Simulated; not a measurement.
# What PBE and HSE06 cost for WSi23O48

The system is a supercell of composition WSi23O48 with a charge of +1 per cell. A run at the HSE06 level (72 atoms, 1×1×1 k mesh) took 36 s, on one NVIDIA H100 GPU and 4 threads of an AMD EPYC 7R13 (Zen 3).

Cell: 72 atoms, edges of 9.902, 9.902 and 10.886 Å, angles of 90°, 90° and 120°, 12.84 Å³ per atom. Single points with forces, populations and analysis of states, computed with an electronic-structure code. Settings: spin-polarised. Hardware for each run: one NVIDIA H100 GPU and 4 threads of an AMD EPYC 7R13 (Zen 3).

| Method | Basis | k mesh | Gap (eV) | Largest force (eV/Å) | Net moment (μB) | Wall time | Notes |
| --- | --- | --- | --- | --- | --- | --- | --- |
| PBE | PAW, 420 eV | 1×1×1 shifted | 0.52 | 0.283 | 1.00 | 8.0 s | symmetry off |
| PBEsol | PAW, 420 eV | 1×1×1 | 0.44 | 0.032 | 1.00 | 7.7 s |  |
| r²SCAN | PAW, 500 eV | 1×1×1 shifted | 0.93 | 0.258 | 1.00 | 13 s | symmetry off |
| HSE06 | PAW, 420 eV | 1×1×1 | 2.21 | 0.373 | 1.00 | 36 s |  |

No ratio to PBE is drawn for r²SCAN or HSE06, since the runs differ in settings. The gap is 1.77 eV wider with HSE06 than with PBEsol.

The HSE06 run was launched with `dft run in.yaml --threads 4 --pin off --max-ram 42750MiB --runs-dir r --events-out ev --progress --plain --backend cuda --devices 0, --max-vram 37GiB`.

Each time is the wall time of a single run on a host shared with other jobs, which makes it rough. Other jobs may have used the GPU too. The times of the program are those of a development build of December 2026. With spin, its times can include a search for a lower state. Gaps lie between the cell's highest filled and lowest empty level on the k mesh. The 1×1×1 mesh is coarse, and a denser one would cost more. The results hold for the settings shown, and need not be converged.
